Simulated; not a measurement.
# CH5F3GeSSi: results and run times by method

CH5F3GeSSi (SMILES FC(F)(F)[SiH2][GeH2][SH]) has 12 atoms, and is taken here as neutral and with spin multiplicity 1. A run at the CCSD(T)/def2-SVP level (149 basis functions) needed 2.7 min, on 2 threads of an Intel Xeon at 2.5 GHz (Skylake/Cascade Lake). Every run below took under five minutes.

Neighbour distances include: Ge–S 2.26 Å, Ge–Si 2.39 Å, Si–C 1.95 Å, C–F 1.36 Å. Single points, computed with an electronic-structure code. Each run used 2 threads of an Intel Xeon at 2.5 GHz (Skylake/Cascade Lake).
- MP2 (def2-TZVPP, 326 functions; 23 frozen orbitals): 57 s; energy −3102.58391 hartree, correlation energy −1.45861 hartree
- CCSD(T) (def2-SVP, 149 functions; 23 frozen orbitals): 2.7 min; energy −3101.41541 hartree, correlation energy −1.21860 hartree

No ratio is drawn from the two times, since the runs differ in settings.

Another geometry was used too. Neighbour distances include: Ge–S 2.22 Å, Ge–Si 2.35 Å, Si–C 1.94 Å, C–F 1.34 to 1.35 Å. Single point, computed with an electronic-structure code. Settings: def2-SVP (149 functions); no search from other starts. r²SCAN-D4 took 9.3 s on 2 threads of an Intel Xeon at 2.5 GHz (Skylake/Cascade Lake). Result: energy −3104.41293 hartree, HOMO–LUMO gap 4.91 eV.

The CCSD(T)/def2-SVP run was launched with `dft run input.yaml --threads 2 --pin off --max-ram 5220MiB --events-out events.jsonl --progress --plain --runs-dir runs`.

Times are wall-clock times, each measured once on a host shared with other jobs, which makes it rough. The program was a development build of December 2026, and later builds may differ in speed. Unless noted, its times include a search for a lower state from other starts. The results hold for the settings shown, and need not be converged.
